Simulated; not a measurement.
# How long does HSE06 take for Sr8Zr8O23F?

The system is a supercell of composition Sr8Zr8O23F with a charge of +1 per cell. A run at the HSE06 level (40 atoms, 1×1×1 shifted k mesh) finished in 6.5 s, on one NVIDIA GB200 GPU and 8 threads of an Arm Neoverse V2. Every run below took under ten seconds.

Cell: 40 atoms, edges of 8.260 Å, angles of 90°, 14.09 Å³ per atom. Single point with forces, populations and analysis of states, run with an electronic-structure code. Settings: plane waves to 420 eV with PAW; a 1×1×1 shifted k mesh; no spin polarisation; symmetry off. HSE06 took 6.5 s on one NVIDIA GB200 GPU and 8 threads of an Arm Neoverse V2. Result: gap 5.82 eV, largest force 0.096 eV/Å.

Starting cell: 40 atoms, edges of 8.260 Å, angles of 90°, 14.09 Å³ per atom. Its atoms' positions may differ from those above. Relaxation of the atoms, computed with an electronic-structure code. Further output: populations. Settings: plane waves to 420 eV with PAW; a 1×1×1 shifted k mesh; no spin polarisation; symmetry off. PBEsol took 6.0 s on one NVIDIA GB200 GPU and 8 threads of an Arm Neoverse V2. Result: gap 4.18 eV.

The HSE06 run was launched with `dft run in.yaml --threads 8 --pin off --max-ram 118750MiB --runs-dir r --events-out ev --progress --plain --backend cuda --devices 0, --max-vram 170GiB`.

Times are wall-clock times, each measured once on a host shared with other jobs, which makes it rough. Other jobs may have used the GPU too. The program was a development build of December 2026, and later builds may differ in speed. Gaps lie between the cell's highest filled and lowest empty level on the k mesh. The 1×1×1 mesh is coarse, and a denser one would cost more. The results hold for the settings shown, and need not be converged.
